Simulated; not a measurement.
# Timings for C2H5GaOSe: LDA, CCSD(T) and more

C2H5GaOSe has 10 atoms, and is taken here as neutral and with spin multiplicity 1. A run at the CCSD(T)/def2-SVP level (131 basis functions) finished in 18 s, on 4 threads of an Arm Neoverse V2. Every run below took under a minute.

Neighbour distances include: Ga–Se 2.50 Å, C–Se 1.89 Å, Ga–C 2.28 to 2.43 Å, C–O 1.33 Å. Single points, computed with an electronic-structure code. Hardware for each run: 4 threads of an Arm Neoverse V2.

| Method | Basis | Energy (hartree) | Correlation energy (hartree) | HOMO–LUMO gap (eV) | Dipole (D) | Wall time | Notes |
| --- | --- | --- | --- | --- | --- | --- | --- |
| LDA | def2-TZVPP (259 functions) | −4473.20581 | – | 3.66 | – | 1.8 s |  |
| revPBE-D4 | def2-TZVPP (259 functions) | −4480.55860 | – | 3.75 | – | 3.1 s |  |
| B97M-V | def2-TZVPP (259 functions) | −4480.09152 | – | 4.25 | – | 15 s |  |
| r²SCAN-D4 | def2-TZVPP (259 functions) | −4480.81649 | – | 4.13 | 1.36 | 7.5 s | also forces |
| HSE06-D4 | def2-TZVPP (259 functions) | −4480.20640 | – | 4.95 | – | 5.0 s |  |
| LC-ωPBE | def2-TZVPP (259 functions) | −4480.23368 | – | 10.43 | – | 3.6 s |  |
| PBE0-D4 | def2-TZVPP (259 functions) | −4480.21218 | – | 5.72 | – | 4.6 s |  |
| B2PLYP | def2-TZVPP (259 functions) | −4480.04858 | – | – | – | 8.0 s | 21 frozen orbitals |
| MP2 | def2-TZVPP (259 functions) | −4477.72964 | −1.07607 | – | – | 5.0 s | 21 frozen orbitals |
| RPA@PBE | def2-TZVPP (259 functions) | −4478.23947 | −1.67165 | – | – | 6.5 s | 21 frozen orbitals |
| CCSD(T) | def2-SVP (131 functions) | −4476.88497 | −0.96112 | – | – | 18 s | 21 frozen orbitals |

With matching settings and hardware, B2PLYP/def2-TZVPP took about 4.5 times as long as LDA/def2-TZVPP, MP2/def2-TZVPP about 2.8 times and RPA@PBE/def2-TZVPP about 3.6 times. No ratio to LDA/def2-TZVPP is drawn for r²SCAN-D4/def2-TZVPP or CCSD(T)/def2-SVP, since the runs differ in settings.

The CCSD(T)/def2-SVP run was launched with `dft run in.yaml --threads 4 --pin off --events-out ev --progress --plain --max-ram 10444MiB`.

Each time is the wall time of a single run on a host shared with other jobs, which makes it rough. The times of the program are those of a development build of December 2026. Unless noted, its times include a search for a lower state from other starts. The results hold for the settings shown, and need not be converged.
